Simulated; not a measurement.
How long does CCSDT(Q) take for CH2P?

CH2P has 4 atoms, and is taken here as neutral and with spin multiplicity 2. A run at the CCSDT(Q)/cc-pVDZ level (42 basis functions) finished in 26 s, on 1 thread of an Arm Neoverse V1.

Neighbour distances: C–P 1.62 Å, P–H 1.43 Å, C–H 1.08 Å. Single points, run with an electronic-structure code. Settings: cc-pVDZ (42 functions); unrestricted. Hardware for each run: 1 thread of an Arm Neoverse V1.

Method    Energy (hartree)  Correlation energy (hartree)  Wall time  Notes
PBE       −380.33174        –                             0.93 s
r²SCAN    −380.49556        –                             2.4 s
HF        −379.67964        –                             0.39 s
B3LYP     −380.56443        –                             1.3 s
PBE0      −380.36420        –                             1.3 s
ωB97M-V   −380.49810        –                             5.5 s
B2PLYP    −380.36578        –                             1.8 s      6 frozen orbitals
RPA@PBE   −380.05978        −0.41077                      1.5 s      6 frozen orbitals
CCSD(T)   −379.94056        −0.26092                      4.7 s      6 frozen orbitals
CCSDT(Q)  −379.94381        −0.26417                      26 s       6 frozen orbitals

No ratio to PBE is drawn for the higher levels, because of searches for a lower state. ⟨S²⟩ of the unrestricted determinant reaches 1.16, against 0.75 for a pure spin state. CCSDT(Q) lies 3.25 millihartree below CCSD(T). The T1 diagnostic reaches 0.074, so coupled cluster is less dependable here than usual.

Another geometry was used too. Neighbour distances: C–P 1.62 Å, P–H 1.52 Å, C–H 1.08 Å. The geometry need not be a minimum. Single points, computed with an electronic-structure code. Each one ran with 1 thread of an Arm Neoverse V1.

Method          Basis                    Energy (hartree)  Wall time  Notes
PBE             cc-pVDZ (42 functions)   −380.33042        0.93 s     unrestricted
SC-NEVPT2(3,4)  def2-SVP (42 functions)  −379.75321        0.93 s     frozen core; restricted open-shell; also forces

No ratio is drawn from the two times, since the runs differ in settings.

The CCSDT(Q)/cc-pVDZ run was launched with:
    dft run in.yaml --threads 1 --pin off --events-out ev --progress --plain --max-ram 2393MiB

Each time is the wall time of a single run on a host shared with other jobs, which makes it rough. The program was a development build of December 2026, and later builds may differ in speed. Unless noted, its times include a search for a lower state from other starts. The results hold for the settings shown, and need not be converged.
